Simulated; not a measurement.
# Timings for C2H6AlI: PBE, PBE0 and more

C2H6AlI has 10 atoms, and is taken here with a charge of +1 and with spin multiplicity 2. A run at the PBE0-D4/def2-TZVP level (185 basis functions) finished in 7.5 s, on 2 threads of an AMD EPYC 7R13 (Zen 3), building on an earlier run. Every run below took under ten seconds.

Neighbour distances: Al–I 2.51 Å, Al–C 1.96 Å, C–H 1.11 Å. Single points, computed with an electronic-structure code. Settings: def2-TZVP (185 functions); unrestricted; no search from other starts; core potential; started from an earlier run. Each one ran with 2 threads of an AMD EPYC 7R13 (Zen 3).
- PBE-D4: 4.5 s; energy −619.48673 hartree
- r²SCAN-D4: 9.5 s; energy −619.78286 hartree
- PBE0-D4: 7.5 s; energy −619.54050 hartree

No ratio to PBE-D4 is drawn for r²SCAN-D4 or PBE0-D4, because of a start from an earlier run.

The PBE0-D4 run was launched with `dft run in.yaml --threads 2 --pin off --events-out ev --progress --plain --max-ram 32768MiB --backend cpu`.

Each time is the wall time of a single run on a host shared with other jobs, which makes it rough. The program was a development build of December 2026, and later builds may differ in speed. The results hold for the settings shown, and need not be converged.
